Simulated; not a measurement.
What PBE0-DH and PBE0 cost for C2H8SSi2

C2H8SSi2 has 13 atoms, and is taken here with a charge of −1 and with spin multiplicity 2. A run at the PBE0/x2c-TZVPPall level (300 basis functions) took 19 s, on 4 threads of an Intel Xeon 6975P-C (Granite Rapids). Every run below took under a minute.

Neighbour distances include: Si–S 2.17 Å, Si–Si 2.32 Å, C–S 1.84 Å, Si–C 1.87 to 1.90 Å. Single points with forces, run with an electronic-structure code. Each run used 4 threads of an Intel Xeon 6975P-C (Granite Rapids).

Method   Basis                         Energy (hartree)  Wall time  Notes
PBE0     x2c-TZVPPall (300 functions)  −1060.10628       19 s       restricted open-shell; density fitting
PBE0-DH  STO-3G (45 functions)         −1045.35765       2.3 s      17 frozen orbitals; unrestricted

No cost ratio is given, since the runs differ in settings.

The PBE0/x2c-TZVPPall run was launched with:
    dft run in.yaml --threads 4 --pin off --events-out ev --progress --plain --max-ram 10444MiB

Each time is the wall time of a single run on a shared host, where other jobs can slow it. The times of the program are those of a development build of December 2026. Unless noted, its times include a search for a lower state from other starts. Results belong to these settings; their convergence is not shown here.
